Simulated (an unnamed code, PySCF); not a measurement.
# What r²SCAN and CCSD(T) cost for C5H8GeS

C5H8GeS (SMILES [CH3][GeH2][c]1cccs1) has 15 atoms, and is taken here as neutral and with spin multiplicity 1. A run at the CCSD(T)/def2-SVP level (160 basis functions) took 51 s in the unnamed code, on 4 threads of an Arm Neoverse V1.

Neighbour distances include: Ge–C 1.94 to 1.95 Å, C–S 1.72 to 1.73 Å, C–C 1.37 to 1.42 Å, Ge–H 1.54 Å. Single points, computed with the unnamed code. Each run used 4 threads of an Arm Neoverse V1.

| Method | Basis | Energy (hartree) | Correlation energy (hartree) | Wall time | Notes |
| --- | --- | --- | --- | --- | --- |
| MP2 | def2-TZVPP (357 functions) | −2668.21846 | −1.25376 | 15 s | 19 frozen orbitals |
| CCSD(T) | def2-SVP (160 functions) | −2667.47591 | −1.12949 | 51 s | 19 frozen orbitals |

No ratio is drawn from the two times, since the runs differ in settings.

Another geometry was used too. Neighbour distances include: Ge–C 1.94 to 1.97 Å, C–S 1.72 to 1.73 Å, C–C 1.36 to 1.41 Å, Ge–H 1.50 Å. TDDFT calculation with polarisability, run with PySCF 2.14.0 (with in-house routines). Settings: def2-SVPD (229 functions); density fitting; PBE0 (1 singlet). Result: lowest singlet excitation 5.59 eV, HOMO–LUMO gap 6.26 eV.

Neighbour distances include: Ge–C 1.94 to 1.97 Å, C–S 1.72 to 1.73 Å, C–C 1.36 to 1.41 Å, Ge–H 1.50 Å. Single point, run with the unnamed code. Settings: def2-SVP (160 functions); no search from other starts. r²SCAN-D4 took 2.5 s on 4 threads of an Arm Neoverse V1. Result: energy −2669.85808 hartree.

The CCSD(T)/def2-SVP run was launched with `dft run input.yaml --threads 4 --pin off --max-ram 7830MiB --events-out events.jsonl --progress --plain --runs-dir runs`.

Times are wall-clock times, each measured once on a shared host, where other jobs can slow it. The times of the unnamed code are those of a development build of December 2026. Unless noted, its times include a search for a lower state from other starts. Results belong to these settings; their convergence is not shown here.
